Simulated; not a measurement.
# What PBE and r²SCAN cost for Tl3As

The system is a periodic cell of composition Tl3As. A run at the r²SCAN level (4 atoms, 12×12×12 k mesh) finished in 2.5 min, on 1 thread of an Intel Xeon 6975P-C (Granite Rapids).

Cell: 4 atoms, edges of 5.414 Å, angles of 117.6°, 117.6° and 94.3°, 29.01 Å³ per atom. Single points with forces, stress, bands on a path, DOS, Bader charges, populations and fields on a grid, computed with an electronic-structure code. Settings: a 12×12×12 k mesh; no spin polarisation. Each run used 1 thread of an Intel Xeon 6975P-C (Granite Rapids).
- PBE (plane waves to 420 eV with PAW): 89 s; no gap, pressure 0.0 GPa
- r²SCAN (plane waves to 500 eV with PAW): 2.5 min; no gap, pressure −0.9 GPa

No cost ratio is given, since the runs differ in settings.

The r²SCAN run was launched with `dft run input.yaml --threads 1 --pin off --max-ram 2560MiB --backend cpu --events-out ev --progress --plain --runs-dir out`.

Each time is the wall time of a single run on a host shared with other jobs, which makes it rough. The times of the program are those of a development build of December 2026. The results hold for the settings shown, and need not be converged.
